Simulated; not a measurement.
# La3ScAs4 at 2 levels of theory: results, times and hardware

The system is a crystal of composition La3ScAs4. A run at the r²SCAN level (8 atoms, 4×4×4 k mesh) needed 16 s, on 2 threads of an Arm Neoverse V1. Every run below took under a minute.

Cell: 8 atoms, space group Pm-3m, edges of 6.062 Å, angles of 90°, 27.84 Å³ per atom. Single points with forces, stress and bands on a path, computed with an electronic-structure code. Settings: a 4×4×4 k mesh; no spin polarisation. Each run used 2 threads of an Arm Neoverse V1.

| Method | Basis | Gap (eV) | Pressure (GPa) | Wall time |
| --- | --- | --- | --- | --- |
| PBE | PAW, 420 eV | none | −0.1 | 7.6 s |
| r²SCAN | PAW, 500 eV | none | 0.0 | 16 s |

No ratio is drawn from the two times, since the runs differ in settings.

The r²SCAN run was launched with `dft run input.yaml --threads 2 --pin off --max-ram 3686MiB --backend cpu --events-out ev --progress --plain --runs-dir out`.

Times are wall-clock times, each measured once on a host shared with other jobs, which makes it rough. The times of the program are those of a development build of December 2026. The results hold for the settings shown, and need not be converged.
